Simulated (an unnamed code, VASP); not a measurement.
Mg63VSi32: PBEsol and HSE06

The system is a supercell of composition Mg63VSi32 with a charge of +1 per cell. A run at the HSE06 level (96 atoms, 1×1×1 shifted k mesh) finished in 62 s in the unnamed code, on one NVIDIA GB200 GPU and 8 threads of an Arm Neoverse V2.

Cell: 96 atoms, edges of 12.649 Å, angles of 90°, 21.08 Å³ per atom. Single point with forces, populations and analysis of states, computed with the unnamed code. Settings: plane waves to 420 eV with PAW; a 1×1×1 shifted k mesh; no spin polarisation; symmetry off. HSE06 took 62 s on one NVIDIA GB200 GPU and 8 threads of an Arm Neoverse V2. Result: gap 0.88 eV, largest force 0.607 eV/Å.

The forces show that the atoms are well away from equilibrium.

Cell: 96 atoms, edges of 12.649 Å, angles of 90°, 21.08 Å³ per atom. Its atoms' positions may differ from those above. Single point with forces, stress and populations, computed with VASP 6.6.1. Settings: plane waves to 520 eV with PAW (Mg, Si, V_sv); a 1×1×1 shifted k mesh; spin-polarised; symmetry off. Result: largest force 0.051 eV/Å, net moment 2.00 μB.

The HSE06 run was launched with:
    dft run in.yaml --threads 8 --pin off --max-ram 118750MiB --runs-dir r --events-out ev --progress --plain --backend cuda --devices 0, --max-vram 170GiB

Each time is the wall time of a single run on a shared host, where other jobs can slow it. Other jobs may have used the GPU too. The times of the unnamed code are those of a development build of December 2026. Gaps lie between the cell's highest filled and lowest empty level on the k mesh. The results hold for the settings shown, and need not be converged.
